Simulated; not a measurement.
# C4H6O at 11 levels of theory: results, times and hardware

C4H6O (SMILES CC1(O)C=C1) has 11 atoms, and is taken here as neutral and with spin multiplicity 1. A run at the CCSD(T)/def2-TZVPP level (239 basis functions) took 1.7 min, on 4 threads of an Arm Neoverse V2.

Neighbour distances: C–O 1.41 Å, C–C 1.30 to 1.50 Å, O–H 0.96 Å, C–H 1.08 to 1.09 Å. Single points, computed with an electronic-structure code. Each run used 4 threads of an Arm Neoverse V2.

| Method | Basis | Energy (hartree) | Correlation energy (hartree) | HOMO–LUMO gap (eV) | Dipole (D) | Wall time | Notes |
| --- | --- | --- | --- | --- | --- | --- | --- |
| BLYP-D4 | def2-TZVPP (239 functions) | −231.18373 | – | 4.45 | – | 1.6 s |  |
| revPBE-D4 | def2-TZVPP (239 functions) | −231.21491 | – | 4.46 | – | 1.6 s |  |
| B97M-V | def2-TZVPP (239 functions) | −231.23968 | – | 5.15 | – | 7.0 s |  |
| r²SCAN-D4 | def2-TZVPP (239 functions) | −231.12456 | – | 4.93 | 1.81 | 3.6 s | also forces |
| CAM-B3LYP-D4 | def2-TZVPP (239 functions) | −231.14708 | – | 9.48 | – | 2.3 s |  |
| HSE06-D4 | def2-TZVPP (239 functions) | −230.97875 | – | 6.12 | – | 2.1 s |  |
| PBE0-D4 | def2-TZVPP (239 functions) | −230.99201 | – | 6.91 | – | 2.1 s |  |
| B2PLYP | def2-TZVPP (239 functions) | −231.06182 | – | – | – | 4.1 s | 5 frozen orbitals |
| MP2 | def2-QZVPP (465 functions) | −230.78368 | −0.95431 | – | – | 18 s | 5 frozen orbitals |
| RPA@PBE | def2-TZVPP (239 functions) | −231.19614 | −1.42473 | – | – | 4.0 s | 5 frozen orbitals |
| CCSD(T) | def2-TZVPP (239 functions) | −230.78066 | −0.96182 | – | – | 1.7 min | 5 frozen orbitals |

At the same numerical settings on the same kind of machine, B2PLYP/def2-TZVPP took about 2.5 times as long as BLYP-D4/def2-TZVPP, RPA@PBE/def2-TZVPP about 2.4 times and CCSD(T)/def2-TZVPP about 63 times. No ratio to BLYP-D4/def2-TZVPP is drawn for r²SCAN-D4/def2-TZVPP or MP2/def2-QZVPP, since the runs differ in settings.

The CCSD(T)/def2-TZVPP run was launched with `dft run in.yaml --threads 4 --pin off --events-out ev --progress --plain --max-ram 10444MiB`.

Times are wall-clock times, each measured once on a shared host, where other jobs can slow it. The program was a development build of December 2026, and later builds may differ in speed. Unless noted, its times include a search for a lower state from other starts. The results hold for the settings shown, and need not be converged.
